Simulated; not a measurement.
NbHO4 at 3 levels of theory: results, times and hardware

NbHO4 has 6 atoms, and is taken here with a charge of −2 and with spin multiplicity 3, which need not be its ground state. A run at the PBE0-D4/def2-TZVPD level (209 basis functions) finished in 36 s, on 4 threads of an Arm Neoverse V1.

Neighbour distances: Nb–O 1.82 to 2.09 Å, O–H 0.96 Å. Single points, run with an electronic-structure code. Settings: def2-TZVPD (209 functions); unrestricted; no search from other starts; core potential. Each one ran with 4 threads of an Arm Neoverse V1.

Method     Energy (hartree)  Wall time  Notes
PBE-D4     −358.43293        26 s       started from an earlier run
r²SCAN-D4  −358.58033        57 s       started from an earlier run
PBE0-D4    −358.33776        36 s

No ratio to PBE-D4 is drawn for r²SCAN-D4 or PBE0-D4, because of different settings or a start from an earlier run. The highest filled level lies above zero in at least one run, where the extra charge is then held only by the finite basis.

The PBE0-D4 run was launched with:
    dft run in.yaml --threads 4 --pin off --events-out ev --progress --plain --max-ram 3916MiB

Times are wall-clock times, each measured once on a host shared with other jobs, which makes it rough. The times of the program are those of a development build of December 2026. The results hold for the settings shown, and need not be converged.
